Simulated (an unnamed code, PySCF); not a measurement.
# The cost of calculations on C3H11NO2Si

C3H11NO2Si (SMILES CCCO[SiH](N)O) has 18 atoms, and is taken here as neutral and with spin multiplicity 1. An NMR calculation at the PBE0/pcSseg-1 level (181 basis functions) finished in PySCF.

Neighbour distances include: Si–O 1.62 to 1.63 Å, Si–N 1.72 Å, C–O 1.40 Å, C–C 1.52 to 1.53 Å. Single points, run with the unnamed code. Each run used 4 threads of an Arm Neoverse V1.

| Method | Basis | Energy (hartree) | Wall time | Notes |
| --- | --- | --- | --- | --- |
| r²SCAN-D4 | def2-SVP (157 functions) | −615.20251 | 2.3 s | no search from other starts |
| HF | STO-3G (50 functions) | −605.71608 | 0.22 s |  |

No cost ratio is given, since the runs differ in settings.

Neighbour distances include: Si–O 1.62 to 1.63 Å, Si–N 1.72 Å, C–O 1.40 Å, C–C 1.52 to 1.53 Å. NMR calculation with field gradients, computed with PySCF 2.14.0 (with in-house routines). Settings: pcSseg-1 (181 functions); density fitting; PBE0. Result: mean C shielding 150.5 ppm, mean H shielding 29.77 ppm, HOMO–LUMO gap 8.99 eV.

The r²SCAN-D4/def2-SVP run was launched with `dft run input.yaml --threads 4 --pin off --max-ram 7830MiB --events-out events.jsonl --progress --plain --runs-dir runs`.

Times are wall-clock times, each measured once on a host shared with other jobs, which makes it rough. The times of the unnamed code are those of a development build of December 2026. Unless noted, its times include a search for a lower state from other starts. The results hold for the settings shown, and need not be converged.
